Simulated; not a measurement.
# Cs3Sb: results and run times by method

The system is a periodic cell of composition Cs3Sb. A relaxation of cell and atoms at the r²SCAN+rVV10 level (4 atoms, 6×6×6 k mesh) finished in 1.9 min, on 2 threads of an Arm Neoverse V2. Every run below took under ten minutes.

Starting cell: 4 atoms, edges of 6.388 Å, angles of 120.1°, 89.9° and 120.1°, 46.04 Å³ per atom. Relaxation of cell and atoms, run with an electronic-structure code. Settings: plane waves to 500 eV with PAW; a 6×6×6 k mesh; no spin polarisation. r²SCAN+rVV10 took 1.9 min on 2 threads of an Arm Neoverse V2. Result: relaxed volume 46.82 Å³/atom, gap 1.33 eV.

Starting cell: 4 atoms, space group I4/mmm, edges of 7.428 Å, angles of 135.6°, 135.6° and 64.7°, 49.55 Å³ per atom. Relaxation of cell and atoms, computed with an electronic-structure code. Settings: plane waves to 420 eV with PAW; a 12×12×12 k mesh; no spin polarisation. PBE took 6.3 min on 1 thread of an Intel Xeon Platinum 8488C (Sapphire Rapids). Result: relaxed volume 50.86 Å³/atom, gap 0.63 eV.

The r²SCAN+rVV10 run was launched with `dft run input.yaml --threads 2 --pin off --max-ram 2211MiB --backend cpu --events-out ev --progress --plain --runs-dir out`.

Times are wall-clock times, each measured once on a shared host, where other jobs can slow it. The times of the program are those of a development build of December 2026. Gaps are read on the k mesh, which can miss the band edges. The results hold for the settings shown, and need not be converged.
